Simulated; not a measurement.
# Timings for CH6AlFN2Si: PBE0 and B3LYP

CH6AlFN2Si (SMILES N=C[SiH](F)[AlH][NH2]) has 12 atoms, and is taken here as neutral and with spin multiplicity 1. A geometry optimisation at the B3LYP-D4/6-31G* level (110 basis functions) finished in 3.3 min, on 2 threads of an Arm Neoverse V1.

Neighbour distances at the start include: Al–Si 2.37 Å, Si–F 1.58 Å, Si–C 1.86 Å, Al–N 1.89 Å. Geometry optimisations, run with an electronic-structure code.
- B3LYP-D4 (6-31G*, 110 functions): 3.3 min on 2 threads of an Arm Neoverse V1; energy −783.06210 hartree, dipole 3.08 D
- PBE0-D4 (STO-3G, 44 functions; no search from other starts): 84 s on 1 thread of an Arm Neoverse V2; energy −772.89383 hartree, dipole 4.06 D

No cost ratio is given, since the runs differ in hardware and settings.

The B3LYP-D4/6-31G* run was launched with `dft run input.yaml --threads 2 --pin off --max-ram 3072MiB --backend cpu --events-out ev --progress --plain --runs-dir out`.

Times are wall-clock times, each measured once on a host shared with other jobs, which makes it rough. The program was a development build of December 2026, and later builds may differ in speed. Unless noted, its times include a search for a lower state from other starts. The results hold for the settings shown, and need not be converged.
